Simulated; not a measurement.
# How long does r²SCAN take for GaGeH2SF?

GaGeH2SF (SMILES [F][Ga+][GeH-][SH]) has 6 atoms, and is taken here as neutral and with spin multiplicity 1. A run at the r²SCAN-D4/def2-SVP level (106 basis functions) finished in 2.5 s, on 2 threads of an AMD EPYC 7R43 (Zen 3).

Neighbour distances include: Ga–Ge 2.85 Å, Ge–S 2.22 Å, Ga–F 1.80 Å, Ge–H 1.64 Å. Single points, computed with an electronic-structure code. Each run used 2 threads of an AMD EPYC 7R43 (Zen 3).

| Method | Basis | Energy (hartree) | HOMO–LUMO gap (eV) | Wall time | Notes |
| --- | --- | --- | --- | --- | --- |
| r²SCAN-D4 | def2-SVP (106 functions) | −4500.36182 | 2.58 | 2.5 s | no search from other starts |
| HF | STO-3G (52 functions) | −4444.93901 | – | 1.6 s |  |

No ratio is drawn from the two times, since the runs differ in settings.

The r²SCAN-D4/def2-SVP run was launched with `dft run input.yaml --threads 2 --pin off --max-ram 4350MiB --events-out events.jsonl --progress --plain --runs-dir runs`.

Each time is the wall time of a single run on a shared host, where other jobs can slow it. The program was a development build of December 2026, and later builds may differ in speed. Unless noted, its times include a search for a lower state from other starts. The results hold for the settings shown, and need not be converged.
